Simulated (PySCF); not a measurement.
# What B97-2 and PBE0 cost for C6H9F2N

C6H9F2N (SMILES C=CC1CNC1C(F)F) has 18 atoms, and is taken here as neutral and with spin multiplicity 1. A TDDFT calculation at the PBE0/def2-SVPD level (258 basis functions) needed 99 s in PySCF, on 1 thread of an Arm Neoverse V1.

Neighbour distances include: C–F 1.36 Å, C–N 1.46 Å, C–C 1.32 to 1.55 Å, N–H 1.01 Å. TDDFT calculations with polarisability, run with PySCF 2.14.0 (with in-house routines). Settings: def2-SVPD (258 functions); density fitting. Each one ran with 1 thread of an Arm Neoverse V1.

| Method | Lowest singlet excitation (eV) | HOMO–LUMO gap (eV) | Wall time | Notes |
| --- | --- | --- | --- | --- |
| B97-2 | 5.52 | 6.39 | 56 s | 6 singlets; Tamm–Dancoff |
| PBE0 | 5.64 | 6.69 | 99 s | 6 singlets and 2 triplets; also fields on a grid |

No cost ratio is given, since the runs differ in settings.

Each time is the wall time of a single run on a host shared with other jobs, which makes it rough. Results belong to these settings; their convergence is not shown here.
